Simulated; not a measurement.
# How long does r²SCAN take for CBrClF2?

CBrClF2 (SMILES F[Br+][C-](F)Cl) has 5 atoms, and is taken here as neutral and with spin multiplicity 1. A run at the r²SCAN-D4/def2-SVP level (92 basis functions) needed 2.5 s, on 1 thread of an Intel Xeon Platinum 8488C (Sapphire Rapids). Every run below took under ten seconds.

Neighbour distances: Br–F 2.12 Å, C–Br 1.76 Å, C–Cl 1.69 Å, C–F 1.33 Å. Single points, computed with an electronic-structure code. Each one ran with 1 thread of an Intel Xeon Platinum 8488C (Sapphire Rapids).

| Method | Basis | Energy (hartree) | Wall time | Notes |
| --- | --- | --- | --- | --- |
| r²SCAN-D4 | def2-SVP (92 functions) | −3271.20452 | 2.5 s | no search from other starts |
| HF | STO-3G (42 functions) | −3232.40732 | 1.8 s |  |

No ratio is drawn from the two times, since the runs differ in settings.

The r²SCAN-D4/def2-SVP run was launched with `dft run input.yaml --threads 1 --pin off --max-ram 2610MiB --events-out events.jsonl --progress --plain --runs-dir runs`.

Times are wall-clock times, each measured once on a shared host, where other jobs can slow it. The program was a development build of December 2026, and later builds may differ in speed. Unless noted, its times include a search for a lower state from other starts. The results hold for the settings shown, and need not be converged.
